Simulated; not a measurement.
How long does CCSD(T) take for SiNH4S?

SiNH4S has 7 atoms, and is taken here with a charge of −1 and with spin multiplicity 1. A run at the CCSD(T)/def2-TZVPPD level (204 basis functions) took 44 s, on 2 threads of an Arm Neoverse V2.

Neighbour distances include: Si–S 2.27 Å, Si–N 1.64 Å, S–H 1.34 Å, Si–H 1.50 to 1.52 Å. Single points, run with an electronic-structure code. Settings: def2-TZVPPD (204 functions). Each one ran with 2 threads of an Arm Neoverse V2.

Method     Energy (hartree)  Correlation energy (hartree)  HOMO–LUMO gap (eV)  Wall time  Notes
PBE-D4     −744.56914        –                             –                   2.3 s
r²SCAN-D4  −744.86914        –                             –                   3.9 s
B3LYP-D4   −745.00732        –                             –                   2.8 s
PBE0-D4    −744.62830        –                             4.43                3.1 s
ωB97M-V    −744.88242        –                             –                   9.0 s
CCSD(T)    −743.92788        −0.60468                      –                   44 s       11 frozen orbitals

With matching settings and hardware, r²SCAN-D4 took about 1.7 times as long as PBE-D4, ωB97M-V about 3.9 times and CCSD(T) about 19 times.

The CCSD(T) run was launched with:
    dft run in.yaml --threads 2 --pin off --events-out ev --progress --plain --max-ram 4352MiB

Times are wall-clock times, each measured once on a shared host, where other jobs can slow it. The program was a development build of December 2026, and later builds may differ in speed. Unless noted, its times include a search for a lower state from other starts. The results hold for the settings shown, and need not be converged.
